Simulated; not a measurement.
NdCl3 at 2 levels of theory: results, times and hardware

The system is a crystal of composition NdCl3. A run at the r²SCAN level (4 atoms, 10×10×10 k mesh) finished in 34 s, on 2 threads of an Arm Neoverse V2. Every run below took under a minute.

Cell: 4 atoms, space group Fm-3m, edges of 4.994 Å, angles of 60°, 22.02 Å³ per atom. Single points with forces and stress, run with an electronic-structure code. Settings: a 10×10×10 k mesh. Each one ran with 2 threads of an Arm Neoverse V2.

Method  Basis        Gap (eV)  Pressure (GPa)  Net moment (μB)  Wall time  Notes
PBE     PAW, 420 eV  none      −0.7            –                3.3 s      no spin polarisation
r²SCAN  PAW, 500 eV  0.76      −1.0            3.00             34 s       spin-polarised; also populations and fields on a grid

No cost ratio is given, since the runs differ in settings.

The r²SCAN run was launched with:
    dft run input.yaml --threads 2 --pin off --max-ram 2662MiB --backend cpu --events-out ev --progress --plain --runs-dir out

Each time is the wall time of a single run on a host shared with other jobs, which makes it rough. The times of the program are those of a development build of December 2026. With spin, its times can include a search for a lower state. Gaps are read on the k mesh, which can miss the band edges. Some runs may not have reached the lowest state. Results belong to these settings; their convergence is not shown here.
